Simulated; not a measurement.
# What LDA and CCSD(T) cost for C2H6B4

C2H6B4 has 12 atoms, and is taken here as neutral and with spin multiplicity 1. A run at the CCSD(T)/def2-TZVP level (222 basis functions) needed 56 s, on 4 threads of an Arm Neoverse V2, building on an earlier run. Every run below took under a minute.

Neighbour distances include: C–C 1.53 Å, B–C 1.62 to 1.63 Å, B–B 1.71 to 1.73 Å, C–H 1.09 Å. Single points, computed with an electronic-structure code. Settings: def2-TZVP (222 functions); no search from other starts; started from an earlier run. Each run used 4 threads of an Arm Neoverse V2.

| Method | Energy (hartree) | Correlation energy (hartree) | HOMO–LUMO gap (eV) | Wall time | Notes |
| --- | --- | --- | --- | --- | --- |
| LDA | −177.42989 | – | 6.77 | 1.0 s |  |
| revPBE-D4 | −179.27348 | – | 6.87 | 1.7 s |  |
| r²SCAN-D4 | −179.17730 | – | 7.32 | 3.3 s |  |
| LC-ωPBE | −179.15702 | – | 13.70 | 2.0 s |  |
| PBE0-D4 | −179.06555 | – | 8.89 | 1.9 s |  |
| RPA@PBE | −179.18243 | −1.23143 | – | 3.8 s | 6 frozen orbitals |
| CCSD(T) | −178.81486 | −0.82233 | – | 56 s | 6 frozen orbitals |

No ratio to LDA is drawn for the higher levels, because of a start from an earlier run.

The CCSD(T) run was launched with `dft run in.yaml --threads 4 --pin off --events-out ev --progress --plain --max-ram 4787MiB`.

Times are wall-clock times, each measured once on a host shared with other jobs, which makes it rough. The program was a development build of December 2026, and later builds may differ in speed. Results belong to these settings; their convergence is not shown here.
